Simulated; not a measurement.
# How long does CCSD(T) take for C4H3F5?

C4H3F5 (SMILES FC1C(F)C(F)(F)C1F) has 12 atoms, and is taken here as neutral and with spin multiplicity 1. A run at the CCSD(T)/def2-TZVPP level (321 basis functions) took 16 s, on one NVIDIA H100 GPU and 2 threads of an AMD EPYC 7R13 (Zen 3). Every run below took under a minute.

Neighbour distances: C–F 1.34 to 1.36 Å, C–C 1.53 to 1.54 Å, C–H 1.09 Å. Single points, computed with an electronic-structure code.

| Method | Basis | Energy (hartree) | Correlation energy (hartree) | HOMO–LUMO gap (eV) | Dipole (D) | Wall time | Hardware | Notes |
| --- | --- | --- | --- | --- | --- | --- | --- | --- |
| LDA | def2-TZVPP (321 functions) | −649.13559 | – | 6.42 | – | 6.5 s | 1 × NVIDIA H100 + 2 threads, AMD EPYC 7R13 (Zen 3) |  |
| revPBE-D4 | def2-TZVPP (321 functions) | −653.49891 | – | 6.54 | – | 7.5 s | 1 × NVIDIA H100 + 2 threads, AMD EPYC 7R13 (Zen 3) |  |
| B97M-V | def2-TZVPP (321 functions) | −653.50882 | – | 7.40 | – | 7.5 s | 1 × NVIDIA H100 + 2 threads, AMD EPYC 7R13 (Zen 3) |  |
| r²SCAN-D4 | def2-TZVPP (321 functions) | −653.39610 | – | 7.22 | 1.42 | 6.0 s | 1 × NVIDIA H100 + 2 threads, AMD EPYC 7R13 (Zen 3) | also forces |
| HF | 6-31G* (132 functions) | −650.35779 | – | – | – | 1.2 s | 2 threads, AMD EPYC 7R13 (Zen 3) | density fitting |
| HSE06-D4 | def2-TZVPP (321 functions) | −653.01360 | – | 8.53 | – | 10 s | 1 × NVIDIA H100 + 2 threads, AMD EPYC 7R13 (Zen 3) |  |
| LC-ωPBE | def2-TZVPP (321 functions) | −653.32087 | – | 14.46 | – | 5.5 s | 1 × NVIDIA H100 + 2 threads, AMD EPYC 7R13 (Zen 3) |  |
| PBE0-D4 | def2-TZVPP (321 functions) | −653.04218 | – | 9.32 | – | 6.5 s | 1 × NVIDIA H100 + 2 threads, AMD EPYC 7R13 (Zen 3) |  |
| B2PLYP | def2-TZVPP (321 functions) | −653.28406 | – | – | – | 6.5 s | 1 × NVIDIA H100 + 2 threads, AMD EPYC 7R13 (Zen 3) | 9 frozen orbitals |
| MP2 | def2-QZVPP (603 functions) | −652.70664 | −2.03323 | – | – | 7.0 s | 1 × NVIDIA H100 + 2 threads, AMD EPYC 7R13 (Zen 3) | 9 frozen orbitals |
| RPA@PBE | def2-TZVPP (321 functions) | −653.37728 | −2.84000 | – | – | 4.5 s | 1 × NVIDIA H100 + 2 threads, AMD EPYC 7R13 (Zen 3) | 9 frozen orbitals |
| CCSD(T) | def2-TZVPP (321 functions) | −652.60458 | −1.95866 | – | – | 16 s | 1 × NVIDIA H100 + 2 threads, AMD EPYC 7R13 (Zen 3) | 9 frozen orbitals |

No ratio to LDA/def2-TZVPP is drawn for the higher levels, because of different settings or a GPU on a shared host.

The CCSD(T)/def2-TZVPP run was launched with `dft run in.yaml --threads 2 --pin off --events-out ev --progress --plain --max-ram 32768MiB --backend cuda --devices 0, --max-vram 18GiB`.

Times are wall-clock times, each measured once on a host shared with other jobs, which makes it rough. Other jobs may have used the GPU too. The times of the program are those of a development build of December 2026. Unless noted, its times include a search for a lower state from other starts. Results belong to these settings; their convergence is not shown here.
